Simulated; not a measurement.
# Timings for C2H2FSi: PBE, CCSD(T) and more

C2H2FSi has 6 atoms, and is taken here with a charge of +1 and with spin multiplicity 1. A run at the CCSD(T)/def2-TZVPP level (163 basis functions) needed 22 s, on 2 threads of an Arm Neoverse V2.

Neighbour distances: Si–C 1.81 to 2.24 Å, C–F 1.29 Å, C–C 1.34 Å, C–H 1.09 to 1.12 Å. Single points, computed with an electronic-structure code. Settings: def2-TZVPP (163 functions). Hardware for each run: 2 threads of an Arm Neoverse V2.

| Method | Energy (hartree) | Correlation energy (hartree) | HOMO–LUMO gap (eV) | Wall time | Notes |
| --- | --- | --- | --- | --- | --- |
| PBE-D4 | −466.10952 | – | – | 1.6 s |  |
| r²SCAN-D4 | −466.32409 | – | – | 2.9 s |  |
| B3LYP-D4 | −466.47033 | – | – | 1.8 s |  |
| PBE0-D4 | −466.13410 | – | 5.41 | 1.8 s |  |
| ωB97M-V | −466.37781 | – | – | 6.5 s |  |
| CCSD(T) | −465.67344 | −0.68515 | – | 22 s | 8 frozen orbitals |

On like hardware and at like settings, r²SCAN-D4 took about 1.8 times as long as PBE-D4, ωB97M-V about 4.2 times and CCSD(T) about 14 times.

The CCSD(T) run was launched with `dft run in.yaml --threads 2 --pin off --events-out ev --progress --plain --max-ram 4352MiB`.

Each time is the wall time of a single run on a shared host, where other jobs can slow it. The times of the program are those of a development build of December 2026. Unless noted, its times include a search for a lower state from other starts. The results hold for the settings shown, and need not be converged.
